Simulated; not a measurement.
# The cost of calculations on C3H7O2

C3H7O2 (SMILES CCO[CH]O) has 12 atoms, and is taken here as neutral and with spin multiplicity 2. A run at the r²SCAN-D4/def2-SVP level (105 basis functions) took 3.3 s, on 2 threads of an Arm Neoverse V1. Every run below took under ten seconds.

Neighbour distances: C–O 1.37 to 1.42 Å, C–C 1.52 Å, O–H 0.96 Å, C–H 1.08 to 1.10 Å. Single points, run with an electronic-structure code. Settings: unrestricted. Hardware for each run: 2 threads of an Arm Neoverse V1.
- r²SCAN-D4 (def2-SVP, 105 functions; no search from other starts): 3.3 s; energy −268.55272 hartree
- HF (STO-3G, 32 functions): 0.18 s; energy −263.92024 hartree

No ratio is drawn from the two times, since the runs differ in settings.

The r²SCAN-D4/def2-SVP run was launched with `dft run input.yaml --threads 2 --pin off --max-ram 4350MiB --events-out events.jsonl --progress --plain --runs-dir runs`.

Each time is the wall time of a single run on a shared host, where other jobs can slow it. The program was a development build of December 2026, and later builds may differ in speed. Unless noted, its times include a search for a lower state from other starts. Results belong to these settings; their convergence is not shown here.
